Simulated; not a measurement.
# WH2O3ClF at 11 levels of theory: results, times and hardware

WH2O3ClF (SMILES [O]=[W]([OH])([OH])([F])[Cl]) has 8 atoms, and is taken here as neutral and with spin multiplicity 1. A run at the CCSD(T)/def2-TZVPP level (250 basis functions) took 95 s, on 4 threads of an Intel Xeon 6975P-C (Granite Rapids). Every run below took under five minutes.

Neighbour distances: W–Cl 2.30 Å, W–F 1.89 Å, W–O 1.68 to 1.89 Å, O–H 0.96 Å. Single points, computed with an electronic-structure code. Settings: core potential. Hardware for each run: 4 threads of an Intel Xeon 6975P-C (Granite Rapids).

| Method | Basis | Energy (hartree) | Correlation energy (hartree) | HOMO–LUMO gap (eV) | Dipole (D) | Wall time | Notes |
| --- | --- | --- | --- | --- | --- | --- | --- |
| LDA | def2-TZVPP (250 functions) | −850.63278 | – | 3.63 | – | 1.1 s |  |
| revPBE-D4 | def2-TZVPP (250 functions) | −854.34487 | – | 3.71 | – | 1.6 s |  |
| B97M-V | def2-TZVPP (250 functions) | −854.21482 | – | 4.21 | – | 4.5 s |  |
| r²SCAN-D4 | def2-TZVPP (250 functions) | −854.31050 | – | 4.09 | 2.19 | 3.1 s | also forces |
| CAM-B3LYP-D4 | def2-TZVPP (250 functions) | −854.30684 | – | 8.35 | – | 2.5 s |  |
| HSE06-D4 | def2-TZVPP (250 functions) | −853.91524 | – | 5.10 | – | 2.5 s |  |
| PBE0-D4 | def2-TZVPP (250 functions) | −853.93737 | – | 5.89 | – | 2.3 s |  |
| B2PLYP | def2-TZVPP (250 functions) | −853.99974 | – | – | – | 4.0 s | 9 frozen orbitals |
| MP2 | def2-QZVPP (439 functions) | −853.31181 | −1.83897 | – | – | 12 s | 9 frozen orbitals |
| RPA@PBE | def2-TZVPP (250 functions) | −853.77065 | −2.43993 | – | – | 5.5 s | 9 frozen orbitals |
| CCSD(T) | def2-TZVPP (250 functions) | −853.15817 | −1.71429 | – | – | 95 s | 9 frozen orbitals |

On like hardware and at like settings, B2PLYP/def2-TZVPP took about 3.8 times as long as LDA/def2-TZVPP, RPA@PBE/def2-TZVPP about 5.2 times and CCSD(T)/def2-TZVPP about 90 times. No ratio to LDA/def2-TZVPP is drawn for r²SCAN-D4/def2-TZVPP or MP2/def2-QZVPP, since the runs differ in settings.

The CCSD(T)/def2-TZVPP run was launched with `dft run in.yaml --threads 4 --pin off --events-out ev --progress --plain --max-ram 11315MiB`.

Times are wall-clock times, each measured once on a shared host, where other jobs can slow it. The program was a development build of December 2026, and later builds may differ in speed. Unless noted, its times include a search for a lower state from other starts. Results belong to these settings; their convergence is not shown here.
